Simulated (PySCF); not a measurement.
# C6H10OSi: results and run times by method

C6H10OSi (SMILES CCc1ccoc1[SiH3]) has 18 atoms, and is taken here as neutral and with spin multiplicity 1. A TDDFT calculation at the PBE0/def2-SVPD level (247 basis functions) finished in 32 s in PySCF, on 1 thread of an AMD EPYC 9B45 (Zen 5). Every run below took under a minute.

Neighbour distances include: Si–C 1.87 Å, C–O 1.34 to 1.36 Å, C–C 1.36 to 1.53 Å, Si–H 1.46 to 1.47 Å. TDDFT calculations with polarisability, run with PySCF 2.14.0 (with in-house routines). Settings: density fitting.
- PBE0 (def2-SVPD, 247 functions; 6 singlets and 2 triplets; also fields on a grid): 32 s on 1 thread of an AMD EPYC 9B45 (Zen 5); lowest singlet excitation 5.72 eV, HOMO–LUMO gap 6.33 eV
- WP04 (3-21G, 96 functions; 6 singlets; Tamm–Dancoff): 4.5 s on 1 thread of an AMD EPYC 9R45 (Zen 5); lowest singlet excitation 6.49 eV, HOMO–LUMO gap 5.74 eV

No cost ratio is given, since the runs differ in hardware and settings.

Times are wall-clock times, each measured once on a host shared with other jobs, which makes it rough. The results hold for the settings shown, and need not be converged.
